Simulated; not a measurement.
What PBE and CCSDT(Q) cost for CRu

CRu has 2 atoms, and is taken here as neutral and with spin multiplicity 5, which need not be its ground state. A run at the CCSDT(Q)/def2-SVP level (45 basis functions) took 51 s, on 1 thread of an Arm Neoverse V1. Every run below took under a minute.

Neighbour distances: Ru–C 1.61 Å. Single points, computed with an electronic-structure code. Settings: unrestricted; core potential.

Method    Basis                      Energy (hartree)  Correlation energy (hartree)  Wall time  Hardware                                            Notes
PBE       def2-SVP (45 functions)    −132.72163        –                             6.5 s      1 thread, Arm Neoverse V1
revPBE    def2-SVP (45 functions)    −132.80312        –                             6.5 s      1 thread, Arm Neoverse V1
B97M-V    def2-SVP (45 functions)    −132.72673        –                             29 s       1 thread, Arm Neoverse V1
r²SCAN    def2-SVP (45 functions)    −132.76096        –                             15 s       1 thread, Arm Neoverse V1
HF        def2-SVP (45 functions)    −131.74303        –                             1.8 s      1 thread, Arm Neoverse V1
B3LYP     def2-SVP (45 functions)    −132.76812        –                             3.5 s      1 thread, Arm Neoverse V1
PBE0      def2-SVP (45 functions)    −132.67649        –                             2.1 s      1 thread, Arm Neoverse V1
ωB97M-V   def2-SVP (45 functions)    −132.62405        –                             11 s       1 thread, Arm Neoverse V1
B2PLYP    def2-SVP (45 functions)    −132.49727        –                             3.0 s      1 thread, Arm Neoverse V1                           5 frozen orbitals
RPA@PBE   def2-SVP (45 functions)    −132.19245        −0.47347                      8.0 s      1 thread, Arm Neoverse V1                           5 frozen orbitals
CCSD(T)   def2-SVP (45 functions)    −132.07698        −0.33396                      13 s       1 thread, Arm Neoverse V1                           5 frozen orbitals
CCSD(T)   def2-TZVPP (87 functions)  −132.23687        −0.41720                      18 s       1 × NVIDIA H100 + 2 threads, AMD EPYC 7R13 (Zen 3)  5 frozen orbitals
CCSDT(Q)  def2-SVP (45 functions)    −132.08074        −0.33771                      51 s       1 thread, Arm Neoverse V1                           5 frozen orbitals

No ratio to PBE/def2-SVP is drawn for the higher levels, because of different hardware or settings or searches for a lower state. ⟨S²⟩ of the unrestricted determinant reaches 6.27, against 6.00 for a pure spin state. CCSDT(Q)/def2-SVP lies 3.76 millihartree below CCSD(T)/def2-SVP. The T1 diagnostic reaches 0.057, so coupled cluster is less dependable here than usual.

The CCSDT(Q)/def2-SVP run was launched with:
    dft run in.yaml --threads 1 --pin off --events-out ev --progress --plain --max-ram 2393MiB

Times are wall-clock times, each measured once on a host shared with other jobs, which makes it rough. Other jobs may have used the GPU too. The times of the program are those of a development build of December 2026. Unless noted, its times include a search for a lower state from other starts. The results hold for the settings shown, and need not be converged.
